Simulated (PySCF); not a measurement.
# C7H11BF2O2 at 2 levels of theory: results, times and hardware

C7H11BF2O2 (SMILES O=COC1CCC(B(F)F)CC1) has 23 atoms, and is taken here as neutral and with spin multiplicity 1. An NMR calculation at the PBE0/pcSseg-1 level (259 basis functions) finished in 72 s in PySCF, on 1 thread of an Arm Neoverse V2.

Neighbour distances include: C–O 1.20 to 1.44 Å, B–F 1.32 Å, C–C 1.52 to 1.54 Å, B–C 1.56 Å. NMR calculations, computed with PySCF 2.14.0 (with in-house routines). Settings: pcSseg-1 (259 functions); density fitting. Each run used 1 thread of an Arm Neoverse V2.
- PBE: 83 s; mean C shielding 126.9 ppm, mean H shielding 28.73 ppm, HOMO–LUMO gap 5.53 eV
- PBE0 (continuum solvent, dimethylsulfoxide): 72 s; mean C shielding 132.3 ppm, mean H shielding 28.79 ppm, HOMO–LUMO gap 8.44 eV

No ratio is drawn from the two times, since the runs differ in settings.

Times are wall-clock times, each measured once on a shared host, where other jobs can slow it. The results hold for the settings shown, and need not be converged.
